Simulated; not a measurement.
# What PBE and HSE06 cost for WSi31

The system is a supercell of composition WSi31 with a charge of −1 per cell. A run at the HSE06 level (32 atoms, 1×1×1 shifted k mesh) took 63 s, on 8 threads of an Arm Neoverse V1, building on an earlier run. Every run below took under five minutes.

Cell: 32 atoms, edges of 9.474 Å, angles of 109.5°, 20.46 Å³ per atom. Single points with forces, run with an electronic-structure code. Settings: a 1×1×1 shifted k mesh; spin-polarised; total moment held. Each run used 8 threads of an Arm Neoverse V1.

| Method | Basis | Gap (eV) | Largest force (eV/Å) | Net moment (μB) | Wall time | Notes |
| --- | --- | --- | --- | --- | --- | --- |
| PBE | PAW (an earlier set), 550 eV | 0.13 | 0.005 | 1.00 | 13 s |  |
| r²SCAN | PAW (an earlier set), 500 eV | 0.35 | 0.025 | 1.00 | 17 s |  |
| HSE06 | PAW (an earlier set), 420 eV | – | 0.056 | – | 63 s | started from an earlier run; also populations, field gradients and analysis of states |

No ratio to PBE is drawn for r²SCAN or HSE06, since the runs differ in settings. At one k point in this cell, the results of HSE06 may be off.

The HSE06 run was launched with `dft run input.yaml --threads 8 --pin off --max-ram 19783MiB --backend cpu --events-out ev --progress --plain --runs-dir out`.

Times are wall-clock times, each measured once on a host shared with other jobs, which makes it rough. The times of the program are those of a development build of December 2026. With spin, its times can include a search for a lower state. Gaps lie between the cell's highest filled and lowest empty level on the k mesh. The 1×1×1 mesh is coarse, and a denser one would cost more. Results belong to these settings; their convergence is not shown here.
